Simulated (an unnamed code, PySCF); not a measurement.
# How long does PBE0 take for C4H6BrN3?

C4H6BrN3 (SMILES CCn1nncc1Br) has 14 atoms, and is taken here as neutral and with spin multiplicity 1. An NMR calculation at the PBE0/pcSseg-1 level (190 basis functions) finished in 29 s in PySCF, on 1 thread of an Arm Neoverse V2.

Neighbour distances include: C–Br 1.87 Å, N–N 1.28 to 1.32 Å, C–N 1.34 to 1.44 Å, C–C 1.38 to 1.53 Å. Single points, run with the unnamed code. Each run used 4 threads of an Arm Neoverse V2.
- r²SCAN-D4 (def2-SVP, 160 functions; no search from other starts): energy −2893.67189 hartree
- HF (STO-3G, 59 functions): energy −2858.97056 hartree

Neighbour distances include: C–Br 1.87 Å, N–N 1.28 to 1.32 Å, C–N 1.34 to 1.44 Å, C–C 1.38 to 1.53 Å. NMR calculation with field gradients, computed with PySCF 2.14.0 (with in-house routines). Settings: pcSseg-1 (190 functions); density fitting. PBE0 took 29 s on 1 thread of an Arm Neoverse V2. Result: mean C shielding 103.2 ppm, mean H shielding 28.17 ppm, HOMO–LUMO gap 7.16 eV.

The r²SCAN-D4/def2-SVP run was launched with `dft run input.yaml --threads 4 --pin off --max-ram 7830MiB --events-out events.jsonl --progress --plain --runs-dir runs`.

Each time is the wall time of a single run on a host shared with other jobs, which makes it rough. The unnamed code was a development build of December 2026. The results hold for the settings shown, and need not be converged.
